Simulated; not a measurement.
# C3H3BrN2S at 3 levels of theory: results, times and hardware

C3H3BrN2S (SMILES Sc1cn[nH]c1Br) has 10 atoms, and is taken here as neutral and with spin multiplicity 1. A run at the CCSD(T)/def2-SVP level (135 basis functions) finished in 50 s, on 2 threads of an Arm Neoverse V2.

Neighbour distances include: C–Br 1.87 Å, C–S 1.77 Å, N–N 1.34 Å, C–N 1.33 to 1.36 Å. Single points, computed with an electronic-structure code. Each one ran with 2 threads of an Arm Neoverse V2.
- MP2 (def2-TZVPP, 287 functions; 19 frozen orbitals): 16 s; energy −3195.57442 hartree, correlation energy −1.32913 hartree
- CCSD(T) (def2-SVP, 135 functions; 19 frozen orbitals): 50 s; energy −3194.68755 hartree, correlation energy −1.15154 hartree

No cost ratio is given, since the runs differ in settings.

Another geometry was used too. Neighbour distances include: C–Br 1.87 Å, C–S 1.75 Å, N–N 1.33 Å, C–N 1.32 to 1.35 Å. Single point, run with an electronic-structure code. Settings: def2-SVP (135 functions); no search from other starts. r²SCAN-D4 took 3.9 s on 2 threads of an Arm Neoverse V2. Result: energy −3197.18653 hartree, HOMO–LUMO gap 4.58 eV.

The CCSD(T)/def2-SVP run was launched with `dft run input.yaml --threads 2 --pin off --max-ram 5220MiB --events-out events.jsonl --progress --plain --runs-dir runs`.

Times are wall-clock times, each measured once on a host shared with other jobs, which makes it rough. The program was a development build of December 2026, and later builds may differ in speed. Unless noted, its times include a search for a lower state from other starts. The results hold for the settings shown, and need not be converged.
